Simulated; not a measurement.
# CaGa47N48H at 3 levels of theory: results, times and hardware

The system is a supercell of composition CaGa47N48H. A run at the HSE06 level (97 atoms, 1×1×1 shifted k mesh) needed 39 s, on one NVIDIA H100 GPU and 4 threads of an AMD EPYC 7R13 (Zen 3), building on an earlier run. Every run below took under a minute.

Cell: 97 atoms, edges of 11.150, 11.150 and 10.487 Å, angles of 90°, 90° and 120°, 11.64 Å³ per atom. Single points with forces, run with an electronic-structure code. Settings: no spin polarisation. Each run used one NVIDIA H100 GPU and 4 threads of an AMD EPYC 7R13 (Zen 3).

| Method | Basis | k mesh | Gap (eV) | Largest force (eV/Å) | Wall time | Notes |
| --- | --- | --- | --- | --- | --- | --- |
| PBE | PAW (an earlier set), 420 eV | 2×2×2 shifted | 2.58 | 0.033 | 16 s | started from an earlier run; also populations and analysis of states |
| r²SCAN | PAW (an earlier set), 500 eV | 1×1×1 shifted | 3.55 | 0.378 | 6.5 s |  |
| HSE06 | PAW (an earlier set), 420 eV | 1×1×1 shifted | 4.42 | 0.397 | 39 s | started from an earlier run; also populations and analysis of states |

No ratio to PBE is drawn for r²SCAN or HSE06, since the runs differ in settings.

Times are wall-clock times, each measured once on a host shared with other jobs, which makes it rough. Other jobs may have used the GPU too. The program was a development build of December 2026, and later builds may differ in speed. Gaps lie between the cell's highest filled and lowest empty level on the k mesh. Results belong to these settings; their convergence is not shown here.
